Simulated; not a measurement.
# Timings for ZnGeH3F: HF and r²SCAN

ZnGeH3F has 6 atoms, and is taken here as neutral and with spin multiplicity 1. A run at the r²SCAN-D4/def2-SVP level (92 basis functions) finished in 2.6 s, on 1 thread of an Arm Neoverse V2. Every run below took under ten seconds.

Neighbour distances: Zn–Ge 2.45 Å, Ge–F 1.85 Å, Ge–H 1.67 Å. No bond of normal length joins ZnGeHF, H and H, which come within 0.82 Å. Single points, computed with an electronic-structure code. Hardware for each run: 1 thread of an Arm Neoverse V2.

| Method | Basis | Energy (hartree) | Wall time | Notes |
| --- | --- | --- | --- | --- |
| r²SCAN-D4 | def2-SVP (92 functions) | −3957.34183 | 2.6 s | no search from other starts |
| HF | STO-3G (44 functions) | −3908.65632 | 2.1 s |  |

No ratio is drawn from the two times, since the runs differ in settings.

The r²SCAN-D4/def2-SVP run was launched with `dft run input.yaml --threads 1 --pin off --max-ram 2610MiB --events-out events.jsonl --progress --plain --runs-dir runs`.

Each time is the wall time of a single run on a shared host, where other jobs can slow it. The program was a development build of December 2026, and later builds may differ in speed. Unless noted, its times include a search for a lower state from other starts. The results hold for the settings shown, and need not be converged.
